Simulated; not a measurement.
# CFGeO2 at 2 levels of theory: results, times and hardware

CFGeO2 (SMILES [O][C][O][Ge][F]) has 5 atoms, and is taken here as neutral and with spin multiplicity 2. A run at the r²SCAN-D4/def2-SVP level (88 basis functions) finished in 3.0 s, on 1 thread of an Intel Xeon Platinum 8488C (Sapphire Rapids). Every run below took under ten seconds.

Neighbour distances: Ge–F 1.84 Å, Ge–O 2.28 Å, C–O 1.15 to 1.17 Å. Single points, computed with an electronic-structure code. Settings: unrestricted. Each run used 1 thread of an Intel Xeon Platinum 8488C (Sapphire Rapids).

| Method | Basis | Energy (hartree) | Wall time | Notes |
| --- | --- | --- | --- | --- |
| r²SCAN-D4 | def2-SVP (88 functions) | −2364.79664 | 3.0 s | no search from other starts |
| HF | STO-3G (38 functions) | −2334.78206 | 1.2 s |  |

No cost ratio is given, since the runs differ in settings.

The r²SCAN-D4/def2-SVP run was launched with `dft run input.yaml --threads 1 --pin off --max-ram 2610MiB --events-out events.jsonl --progress --plain --runs-dir runs`.

Each time is the wall time of a single run on a host shared with other jobs, which makes it rough. The program was a development build of December 2026, and later builds may differ in speed. Unless noted, its times include a search for a lower state from other starts. The results hold for the settings shown, and need not be converged.
